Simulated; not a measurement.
CH6FSi at 12 levels of theory: results, times and hardware

CH6FSi has 9 atoms, and is taken here as neutral and with spin multiplicity 2. A run at the CCSD(T)/def2-TZVPP level (188 basis functions) finished in 92 s, on 4 threads of an Arm Neoverse V2. Every run below took under five minutes.

Neighbour distances: C–F 1.33 Å, Si–H 1.48 to 1.49 Å, C–H 1.08 Å. No bond of normal length joins SiH4 and CH2F, which come within 3.14 Å. Single points, computed with an electronic-structure code. Settings: unrestricted. Each one ran with 4 threads of an Arm Neoverse V2.

Method     Basis                       Energy (hartree)  Correlation energy (hartree)  Wall time  Notes
LDA        def2-TZVPP (188 functions)  −428.78440        –                             0.85 s
PBE-D4     def2-TZVPP (188 functions)  −430.70850        –                             1.6 s
B97M-V     def2-TZVPP (188 functions)  −430.90493        –                             6.5 s
r²SCAN-D4  def2-TZVPP (188 functions)  −430.92476        –                             3.3 s
HF         STO-3G (25 functions)       −424.44230        –                             0.10 s
B3LYP-D4   def2-TZVPP (188 functions)  −431.05944        –                             1.9 s
PBE0-D4    def2-TZVPP (188 functions)  −430.74808        –                             2.1 s
ωB97M-V    def2-TZVPP (188 functions)  −430.92970        –                             6.5 s
PBE-QIDH   def2-TZVPP (188 functions)  −430.64186        –                             2.7 s      7 frozen orbitals
MP2        def2-QZVPP (364 functions)  −430.32777        −0.58493                      10 s       7 frozen orbitals
RPA@PBE    def2-TZVPP (188 functions)  −430.63979        −0.95551                      3.0 s      7 frozen orbitals
CCSD(T)    def2-TZVPP (188 functions)  −430.33030        −0.60320                      92 s       7 frozen orbitals

No ratio to PBE-D4/def2-TZVPP is drawn for the higher levels, because of different settings or searches for a lower state.

The CCSD(T)/def2-TZVPP run was launched with:
    dft run in.yaml --threads 4 --pin off --events-out ev --progress --plain --max-ram 9574MiB

Each time is the wall time of a single run on a host shared with other jobs, which makes it rough. The times of the program are those of a development build of December 2026. Unless noted, its times include a search for a lower state from other starts. The results hold for the settings shown, and need not be converged.
